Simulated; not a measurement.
# Timings for Cs2Br2: PBE, CCSD(T) and more

Cs2Br2 has 4 atoms, and is taken here as neutral and with spin multiplicity 1. A run at the CCSD(T)/def2-TZVPP level (168 basis functions) took 2.0 min, on 4 threads of an Arm Neoverse N1, building on an earlier run.

Neighbour distances: Cs–Cs 4.79 Å, Cs–Br 3.36 Å. Single points, run with an electronic-structure code. Settings: no search from other starts; core potential; started from an earlier run. Each one ran with 4 threads of an Arm Neoverse N1.

| Method | Basis | Energy (hartree) | Correlation energy (hartree) | HOMO–LUMO gap (eV) | Dipole (D) | Wall time | Notes |
| --- | --- | --- | --- | --- | --- | --- | --- |
| LDA | def2-TZVP (154 functions) | −5181.59568 | – | 4.00 | – | 2.0 s |  |
| PBE-D4 | def2-TZVP (154 functions) | −5188.08981 | – | 3.86 | 0.28 | 4.6 s | also forces |
| r²SCAN-D4 | def2-TZVP (154 functions) | −5188.84913 | – | 4.74 | – | 7.5 s |  |
| PBE0-D4 | def2-TZVP (154 functions) | −5188.26007 | – | 5.49 | – | 5.5 s |  |
| r²SCAN0-D4 | def2-TZVP (154 functions) | −5188.81485 | – | 6.04 | – | 9.5 s |  |
| ωB97X-V | def2-TZVP (154 functions) | −5188.36561 | – | 8.71 | – | 18 s |  |
| B2PLYP | def2-TZVP (154 functions) | −5187.92599 | – | – | – | 9.0 s | 18 frozen orbitals |
| MP2 | def2-TZVP (154 functions) | −5185.56165 | −0.77206 | – | – | 2.7 s | 18 frozen orbitals |
| RPA@PBE | def2-TZVP (154 functions) | −5185.89343 | −1.13999 | – | – | 7.0 s | 18 frozen orbitals |
| CCSD(T) | def2-TZVPP (168 functions) | −5185.69678 | −0.90636 | – | – | 2.0 min | 18 frozen orbitals |

No ratio to PBE-D4/def2-TZVP is drawn for the higher levels, since the runs differ in settings.

The CCSD(T)/def2-TZVPP run was launched with `dft run in.yaml --threads 4 --pin off --events-out ev --progress --plain --max-ram 3916MiB`.

Times are wall-clock times, each measured once on a host shared with other jobs, which makes it rough. The times of the program are those of a development build of December 2026. The results hold for the settings shown, and need not be converged.
